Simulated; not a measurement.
C7H10N2 at 7 levels of theory: results, times and hardware

C7H10N2 (SMILES CN(C)c1ccncc1) has 19 atoms, and is taken here as neutral and with spin multiplicity 1. A run at the B2PLYP/def2-TZVPP level finished in 26 s, on 8 threads of an Intel Xeon at 2.5 GHz (Skylake/Cascade Lake). Every run below took under a minute.

Neighbour distances: C–N 1.33 to 1.44 Å, C–C 1.38 to 1.40 Å, C–H 1.08 to 1.10 Å. Single points, computed with an electronic-structure code. Settings: def2-TZVPP. Each run used 8 threads of an Intel Xeon at 2.5 GHz (Skylake/Cascade Lake).

Method     Energy (hartree)  Wall time  Notes
LDA        −378.99467        11 s
PBE-D4     −381.92665        6.7 s
r²SCAN-D4  −382.18049        14 s
B3LYP-D4   −382.43582        11 s
PBE0-D4    −381.95865        11 s
ωB97M-V    −382.23710        26 s
B2PLYP     −382.06510        26 s       9 frozen orbitals

At the same numerical settings on the same kind of machine, r²SCAN-D4 took about 2.1 times as long as PBE-D4, ωB97M-V about 3.9 times and B2PLYP about 3.9 times.

The B2PLYP run was launched with:
    dft run input.yaml --threads 8 --pin off --max-ram 22528MiB --backend cpu --events-out ev --progress --plain --runs-dir out

Times are wall-clock times, each measured once on a host shared with other jobs, which makes it rough. The program was a development build of December 2026, and later builds may differ in speed. Unless noted, its times include a search for a lower state from other starts. The results hold for the settings shown, and need not be converged.
